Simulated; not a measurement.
# Sn6P: results and run times by method

Sn6P has 7 atoms, and is taken here with a charge of +1 and with spin multiplicity 1. A run at the RPA@PBE/def2-TZVP level (337 basis functions) finished in 43 s, on 4 threads of an Arm Neoverse V1, building on an earlier run. Every run below took under a minute.

Neighbour distances: Sn–Sn 3.01 to 3.10 Å, Sn–P 2.76 to 2.79 Å. Single points, computed with an electronic-structure code. Settings: core potential.

| Method | Basis | Energy (hartree) | Correlation energy (hartree) | HOMO–LUMO gap (eV) | Wall time | Hardware | Notes |
| --- | --- | --- | --- | --- | --- | --- | --- |
| PBE-D4 | def2-TZVP (337 functions) | −1627.13608 | – | 1.54 | 4.2 s | 4 threads, Intel Xeon 6975P-C (Granite Rapids) | no search from other starts; started from an earlier run |
| B97M-V | def2-TZVP (337 functions) | −1627.13674 | – | 1.68 | 44 s | 4 threads, Arm Neoverse V1 | no search from other starts; started from an earlier run |
| r²SCAN-D4 | def2-TZVP (337 functions) | −1627.71240 | – | 1.75 | 22 s | 4 threads, Arm Neoverse V1 | no search from other starts; started from an earlier run |
| HF | def2-TZVP (337 functions) | −1620.84814 | – | – | 15 s | 4 threads, Intel Xeon 6975P-C (Granite Rapids) | no search from other starts; also forces |
| HSE06-D4 | def2-TZVPD (379 functions) | −1627.17214 | – | – | 45 s | 4 threads, Arm Neoverse V1 | also forces |
| PBE0-D4 | def2-TZVP (337 functions) | −1627.18330 | – | 2.79 | 32 s | 4 threads, Arm Neoverse V1 | no search from other starts; started from an earlier run |
| B2PLYP | def2-TZVP (337 functions) | −1625.89231 | – | – | 45 s | 4 threads, Arm Neoverse V1 | 29 frozen orbitals; no search from other starts; started from an earlier run |
| MP2 | def2-TZVP (337 functions) | −1622.97926 | −2.13112 | – | 34 s | 4 threads, Arm Neoverse V1 | 29 frozen orbitals; no search from other starts; started from an earlier run |
| RPA@PBE | def2-TZVP (337 functions) | −1623.49430 | −2.74359 | – | 43 s | 4 threads, Arm Neoverse V1 | 29 frozen orbitals; no search from other starts; started from an earlier run |

No ratio to PBE-D4/def2-TZVP is drawn for the higher levels, since the runs differ in hardware or settings.

The RPA@PBE/def2-TZVP run was launched with `dft run in.yaml --threads 4 --pin off --events-out ev --progress --plain --max-ram 4787MiB`.

Times are wall-clock times, each measured once on a shared host, where other jobs can slow it. The program was a development build of December 2026, and later builds may differ in speed. Unless noted, its times include a search for a lower state from other starts. The results hold for the settings shown, and need not be converged.
